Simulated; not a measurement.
How long does CCSD(T) take for C2H7GeNO?

C2H7GeNO (SMILES CO[C](=N)[GeH3]) has 12 atoms, and is taken here as neutral and with spin multiplicity 1. A run at the CCSD(T)/def2-TZVPP level (270 basis functions) needed 5.2 min, on 4 threads of an AMD EPYC 7B13 (Zen 3).

Neighbour distances include: Ge–C 1.98 Å, C–O 1.34 to 1.42 Å, C–N 1.26 Å, Ge–H 1.53 to 1.54 Å. Single points, computed with an electronic-structure code. Hardware for each run: 4 threads of an AMD EPYC 7B13 (Zen 3).

Method        Basis                       Energy (hartree)  Correlation energy (hartree)  HOMO–LUMO gap (eV)  Dipole (D)  Wall time  Notes
LDA           def2-TZVPP (270 functions)  −2282.56614       –                             5.07                –           1.5 s
revPBE-D4     def2-TZVPP (270 functions)  −2287.26194       –                             5.18                –           2.3 s
B97M-V        def2-TZVPP (270 functions)  −2287.04215       –                             5.79                –           9.0 s
r²SCAN-D4     def2-TZVPP (270 functions)  −2287.33626       –                             5.62                0.52        4.7 s      also forces
CAM-B3LYP-D4  def2-TZVPP (270 functions)  −2287.49435       –                             10.11               –           5.5 s
HSE06-D4      def2-TZVPP (270 functions)  −2286.95026       –                             6.77                –           6.0 s
PBE0-D4       def2-TZVPP (270 functions)  −2286.96131       –                             7.55                –           4.2 s
B2PLYP        def2-TZVPP (270 functions)  −2286.92422       –                             –                   –           9.0 s      13 frozen orbitals
MP2           def2-QZVPP (527 functions)  −2285.94889       −1.35250                      –                   –           30 s       13 frozen orbitals
RPA@PBE       def2-TZVPP (270 functions)  −2286.12481       −1.65790                      –                   –           6.0 s      13 frozen orbitals
CCSD(T)       def2-TZVPP (270 functions)  −2285.65449       −1.11003                      –                   –           5.2 min    13 frozen orbitals

With matching settings and hardware, B2PLYP/def2-TZVPP took about 6.0 times as long as LDA/def2-TZVPP, RPA@PBE/def2-TZVPP about 4.0 times and CCSD(T)/def2-TZVPP about 210 times. No ratio to LDA/def2-TZVPP is drawn for r²SCAN-D4/def2-TZVPP or MP2/def2-QZVPP, since the runs differ in settings.

The CCSD(T)/def2-TZVPP run was launched with:
    dft run in.yaml --threads 4 --pin off --events-out ev --progress --plain --max-ram 10444MiB

Times are wall-clock times, each measured once on a host shared with other jobs, which makes it rough. The times of the program are those of a development build of December 2026. Unless noted, its times include a search for a lower state from other starts. The results hold for the settings shown, and need not be converged.
